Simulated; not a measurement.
# Timings for NaSiNHOF: HF and r²SCAN

NaSiNHOF has 6 atoms, and is taken here as neutral and with spin multiplicity 1. A run at the r²SCAN-D4/def2-SVP level (80 basis functions) needed 5.7 s, on 1 thread of an Intel Xeon at 2.5 GHz (Skylake/Cascade Lake). Every run below took under ten seconds.

Neighbour distances include: Na–Si 2.81 Å, Si–F 1.62 Å, Si–O 1.65 Å, Si–N 1.59 Å. Single points, run with an electronic-structure code. Hardware for each run: 1 thread of an Intel Xeon at 2.5 GHz (Skylake/Cascade Lake).

| Method | Basis | Energy (hartree) | Wall time | Notes |
| --- | --- | --- | --- | --- |
| r²SCAN-D4 | def2-SVP (80 functions) | −681.78430 | 5.7 s | no search from other starts |
| HF | STO-3G (34 functions) | −671.58149 | 0.93 s |  |

No ratio is drawn from the two times, since the runs differ in settings.

The r²SCAN-D4/def2-SVP run was launched with `dft run input.yaml --threads 1 --pin off --max-ram 2610MiB --events-out events.jsonl --progress --plain --runs-dir runs`.

Times are wall-clock times, each measured once on a shared host, where other jobs can slow it. The program was a development build of December 2026, and later builds may differ in speed. Unless noted, its times include a search for a lower state from other starts. Results belong to these settings; their convergence is not shown here.
